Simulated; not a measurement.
ZnSiH3O2: results and run times by method

ZnSiH3O2 has 7 atoms, and is taken here as neutral and with spin multiplicity 2. A run at the CCSD(T)/def2-SVP level (92 basis functions) finished in 19 s, on 2 threads of an Intel Xeon 6975P-C (Granite Rapids). Every run below took under a minute.

Neighbour distances include: Zn–Si 2.78 Å, Zn–O 1.91 Å, Si–O 1.64 to 1.73 Å, Si–H 1.50 to 1.51 Å. Single points, computed with an electronic-structure code. Settings: unrestricted. Each one ran with 2 threads of an Intel Xeon 6975P-C (Granite Rapids).

Method   Basis                       Energy (hartree)  Correlation energy (hartree)  Dipole (D)  Wall time  Notes
PBE0     def2-TZVPD (201 functions)  −2220.76047       –                             2.60        8.7 s      also forces
MP2      def2-TZVPP (210 functions)  −2219.79869       −1.41349                      –           6.0 s      12 frozen orbitals
CCSD(T)  def2-SVP (92 functions)     −2218.67366       −0.83842                      –           19 s       12 frozen orbitals

No ratio to PBE0/def2-TZVPD is drawn for MP2/def2-TZVPP or CCSD(T)/def2-SVP, since the runs differ in settings.

The CCSD(T)/def2-SVP run was launched with:
    dft run input.yaml --threads 2 --pin off --max-ram 4350MiB --events-out events.jsonl --progress --plain --runs-dir runs

Each time is the wall time of a single run on a host shared with other jobs, which makes it rough. The times of the program are those of a development build of December 2026. Unless noted, its times include a search for a lower state from other starts. Results belong to these settings; their convergence is not shown here.
